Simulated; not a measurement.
# Mg2In30O48 at 2 levels of theory: results, times and hardware

The system is a supercell of composition Mg2In30O48. A run at the HSE06 level (80 atoms, 1×1×1 shifted k mesh) needed 76 s, on one NVIDIA GB200 GPU and 8 threads of an Arm Neoverse V2.

Cell: 80 atoms, edges of 10.161 Å, angles of 90°, 13.12 Å³ per atom. Single point with forces, populations and analysis of states, run with an electronic-structure code. Settings: plane waves to 420 eV with PAW; a 1×1×1 shifted k mesh; spin-polarised; symmetry off. HSE06 took 76 s on one NVIDIA GB200 GPU and 8 threads of an Arm Neoverse V2. Result: gap 0.50 eV, largest force 1.227 eV/Å, net moment 2.00 μB.

At one k point in this cell, the results of HSE06 may be off. The forces show that the atoms are well away from equilibrium.

Starting cell: 80 atoms, edges of 10.161 Å, angles of 90°, 13.12 Å³ per atom. Its atoms' positions may differ from those above. Relaxation of the atoms, run with an electronic-structure code. Further output: populations. Settings: plane waves to 420 eV with PAW; a 1×1×1 shifted k mesh; no spin polarisation; symmetry off. PBEsol took 6.4 s on one NVIDIA GB200 GPU and 8 threads of an Arm Neoverse V2. Result: no gap.

The HSE06 run was launched with `dft run in.yaml --threads 8 --pin off --max-ram 118750MiB --runs-dir r --events-out ev --progress --plain --backend cuda --devices 0, --max-vram 170GiB`.

Times are wall-clock times, each measured once on a host shared with other jobs, which makes it rough. Other jobs may have used the GPU too. The program was a development build of December 2026, and later builds may differ in speed. With spin, its times can include a search for a lower state. Gaps lie between the cell's highest filled and lowest empty level on the k mesh. The 1×1×1 mesh is coarse, and a denser one would cost more. The results hold for the settings shown, and need not be converged.
